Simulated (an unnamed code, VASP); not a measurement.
# CaRu2: results and run times by method

The system is a crystal of composition CaRu2. A run at the r²SCAN level (6 atoms, 6×6×6 k mesh) needed 4.3 min in VASP, with 1 MPI rank on an AMD EPYC 7R13 (Zen 3).

Starting cell: 6 atoms, space group Fd-3m, edges of 5.366 Å, angles of 60°, 18.21 Å³ per atom. Relaxation of cell and atoms, run with the unnamed code. Further output: fields on a grid. Settings: plane waves to 420 eV with PAW; an 8×8×8 k mesh; no spin polarisation; PBE. Result: relaxed volume 17.97 Å³/atom, no gap.

Another cell: 6 atoms, space group Fd-3m, edges of 5.196 Å, angles of 60°, 16.53 Å³ per atom. Single point, computed with VASP 6.6.1. Settings: plane waves to 550 eV with PAW (Ca_sv, Ru_pv); a 6×6×6 k mesh; no spin polarisation. r²SCAN took 4.3 min with 1 MPI rank on an AMD EPYC 7R13 (Zen 3). Result: no gap, pressure 12.2 GPa.

The time of r²SCAN includes a first step with PBE, which took 64 s. A busy host probably lengthened the run of r²SCAN.

Each step of the r²SCAN run was launched with `mpirun -np 1 vasp_std > vasp.out`.

Each time is the wall time of a single run on a shared host, where other jobs can slow it. The unnamed code was a development build of December 2026. Results belong to these settings; their convergence is not shown here.
